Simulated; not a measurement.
# The cost of calculations on Sn2SiH3

Sn2SiH3 has 6 atoms, and is taken here as neutral and with spin multiplicity 2. A run at the r²SCAN-D4/def2-SVP level (85 basis functions) took 7.2 s, on 1 thread of an Intel Xeon Platinum 8259CL (Cascade Lake).

Neighbour distances: Sn–Sn 3.40 Å, Sn–Si 2.55 to 2.56 Å, Sn–H 1.80 to 1.81 Å, Si–H 1.48 Å. Single points, run with an electronic-structure code. Settings: unrestricted. Each one ran with 1 thread of an Intel Xeon Platinum 8259CL (Cascade Lake).

| Method | Basis | Energy (hartree) | Wall time | Notes |
| --- | --- | --- | --- | --- |
| r²SCAN-D4 | def2-SVP (85 functions) | −719.85904 | 7.2 s | no search from other starts; core potential |
| HF | STO-3G (66 functions) | −12213.78707 | 23 s |  |

No cost ratio is given, since the runs differ in settings.

The r²SCAN-D4/def2-SVP run was launched with `dft run input.yaml --threads 1 --pin off --max-ram 2610MiB --events-out events.jsonl --progress --plain --runs-dir runs`.

Times are wall-clock times, each measured once on a host shared with other jobs, which makes it rough. The program was a development build of December 2026, and later builds may differ in speed. Unless noted, its times include a search for a lower state from other starts. The results hold for the settings shown, and need not be converged.
